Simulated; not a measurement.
C2H6BFSe: results and run times by method

C2H6BFSe (SMILES CC[Se]BF) has 11 atoms, and is taken here as neutral and with spin multiplicity 1. A run at the CCSD(T)/def2-TZVPP level (256 basis functions) finished in 5.1 min, on 4 threads of an Arm Neoverse V2. Every run below took under ten minutes.

Neighbour distances include: C–Se 1.97 Å, B–Se 1.92 Å, B–F 1.33 Å, C–C 1.51 Å. Single points, run with an electronic-structure code. Each one ran with 4 threads of an Arm Neoverse V2.

Method     Basis                       Energy (hartree)  Correlation energy (hartree)  HOMO–LUMO gap (eV)  Dipole (D)  Wall time  Notes
PBE-D4     def2-TZVPP (256 functions)  −2605.62467       –                             4.61                1.52        2.9 s      also forces
r²SCAN-D4  def2-TZVPP (256 functions)  −2606.11229       –                             5.16                1.51        5.5 s      also forces
B3LYP-D4   def2-TZVPP (256 functions)  −2606.28927       –                             6.18                1.41        6.0 s      also forces
PBE0-D4    def2-TZVPP (256 functions)  −2605.72198       –                             6.62                –           3.6 s
ωB97X-V    def2-TZVPP (256 functions)  −2605.94699       –                             11.02               –           9.5 s
B2PLYP     def2-TZVPP (256 functions)  −2605.69623       –                             –                   –           7.5 s      13 frozen orbitals
MP2        def2-QZVPP (497 functions)  −2604.74412       −1.33092                      –                   –           30 s       13 frozen orbitals
CCSD(T)    def2-TZVPP (256 functions)  −2604.40371       −1.04693                      –                   –           5.1 min    13 frozen orbitals

At the same numerical settings on the same kind of machine, r²SCAN-D4/def2-TZVPP took about 1.9 times as long as PBE-D4/def2-TZVPP, and B3LYP-D4/def2-TZVPP about 2.1 times. No ratio to PBE-D4/def2-TZVPP is drawn for the other higher levels, since the runs differ in settings.

The CCSD(T)/def2-TZVPP run was launched with:
    dft run in.yaml --threads 4 --pin off --events-out ev --progress --plain --max-ram 10444MiB

Times are wall-clock times, each measured once on a host shared with other jobs, which makes it rough. The times of the program are those of a development build of December 2026. Unless noted, its times include a search for a lower state from other starts. Results belong to these settings; their convergence is not shown here.
